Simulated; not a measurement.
The cost of calculations on CeH12O6

CeH12O6 has 19 atoms, and is taken here with a charge of +4 and with spin multiplicity 3, which need not be its ground state. A run at the PBE-QIDH/def2-TZVP level (351 basis functions) finished in 53 s, on 4 threads of an AMD EPYC 9R45 (Zen 5), building on an earlier run. Every run below took under five minutes.

Neighbour distances: Ce–O 2.45 to 2.46 Å, O–H 0.99 Å. Single points, run with an electronic-structure code. Settings: def2-TZVP (351 functions); unrestricted; no search from other starts; core potential. Each run used 4 threads of an AMD EPYC 9R45 (Zen 5).

Method    Energy (hartree)  Wall time  Notes
PBE-D4    −931.65137        12 s       started from an earlier run
PBE0-D4   −931.60610        76 s
PBE-QIDH  −931.34236        53 s       10 frozen orbitals; started from an earlier run

No ratio to PBE-D4 is drawn for PBE0-D4 or PBE-QIDH, because of different settings or a start from an earlier run.

The PBE-QIDH run was launched with:
    dft run in.yaml --threads 4 --pin off --events-out ev --progress --plain --max-ram 6963MiB

Times are wall-clock times, each measured once on a host shared with other jobs, which makes it rough. The program was a development build of December 2026, and later builds may differ in speed. The results hold for the settings shown, and need not be converged.
